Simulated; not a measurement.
# Timings for AuSn2: PBE, PBE0 and more

AuSn2 has 3 atoms, and is taken here with a charge of +1 and with spin multiplicity 1. A run at the PBE0-D4/def2-TZVP level (140 basis functions) needed 1.9 s, on 4 threads of an Arm Neoverse V2, building on an earlier run.

Neighbour distances: Au–Sn 2.75 Å, Sn–Sn 2.84 Å. Single points, run with an electronic-structure code. Settings: def2-TZVP (140 functions); no search from other starts; core potential; started from an earlier run. Hardware for each run: 4 threads of an Arm Neoverse V2.
- PBE-D4: 1.2 s; energy −564.20198 hartree
- r²SCAN-D4: 3.1 s; energy −564.36429 hartree, HOMO–LUMO gap 0.21 eV
- PBE0-D4: 1.9 s; energy −564.15876 hartree, HOMO–LUMO gap 1.49 eV

No ratio to PBE-D4 is drawn for r²SCAN-D4 or PBE0-D4, because of a start from an earlier run.

The PBE0-D4 run was launched with `dft run in.yaml --threads 4 --pin off --events-out ev --progress --plain --max-ram 3916MiB`.

Times are wall-clock times, each measured once on a shared host, where other jobs can slow it. The times of the program are those of a development build of December 2026. Results belong to these settings; their convergence is not shown here.
